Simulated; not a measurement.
# How long does CCSD(T) take for B8Si2?

B8Si2 has 10 atoms, and is taken here as neutral and with spin multiplicity 5, which need not be its ground state. A run at the CCSD(T)/def2-SVP level (148 basis functions) took 93 s, on 4 threads of an Arm Neoverse V1, building on an earlier run. Every run below took under five minutes.

Neighbour distances: B–Si 1.93 to 2.13 Å, B–B 1.57 to 1.77 Å. Single points, run with an electronic-structure code. Settings: unrestricted; no search from other starts. Each one ran with 4 threads of an Arm Neoverse V1.

| Method | Basis | Energy (hartree) | Correlation energy (hartree) | Wall time | Notes |
| --- | --- | --- | --- | --- | --- |
| PBE-D4 | def2-TZVP (322 functions) | −777.02014 | – | 11 s | started from an earlier run |
| r²SCAN-D4 | def2-TZVP (322 functions) | −777.42611 | – | 26 s | started from an earlier run |
| HF | STO-3G (58 functions) | −765.64862 | – | 0.85 s |  |
| HSE06-D4 | def2-TZVP (322 functions) | −777.05659 | – | 24 s | started from an earlier run |
| PBE0-D4 | def2-TZVP (322 functions) | −777.08230 | – | 43 s | started from an earlier run |
| r²SCAN0-D4 | def2-TZVP (322 functions) | −777.38846 | – | 73 s | started from an earlier run |
| MP2 | def2-TZVP (322 functions) | −775.99830 | −0.97119 | 23 s | 18 frozen orbitals; started from an earlier run |
| CCSD(T) | def2-SVP (148 functions) | −775.55622 | −0.93183 | 93 s | 18 frozen orbitals; started from an earlier run |

No ratio to PBE-D4/def2-TZVP is drawn for the higher levels, because of different settings or a start from an earlier run. ⟨S²⟩ of the unrestricted determinant reaches 6.43, against 6.00 for a pure spin state. The T1 diagnostic reaches 0.052, so coupled cluster is less dependable here than usual.

The CCSD(T)/def2-SVP run was launched with `dft run in.yaml --threads 4 --pin off --events-out ev --progress --plain --max-ram 6963MiB`.

Times are wall-clock times, each measured once on a shared host, where other jobs can slow it. The times of the program are those of a development build of December 2026. The results hold for the settings shown, and need not be converged.
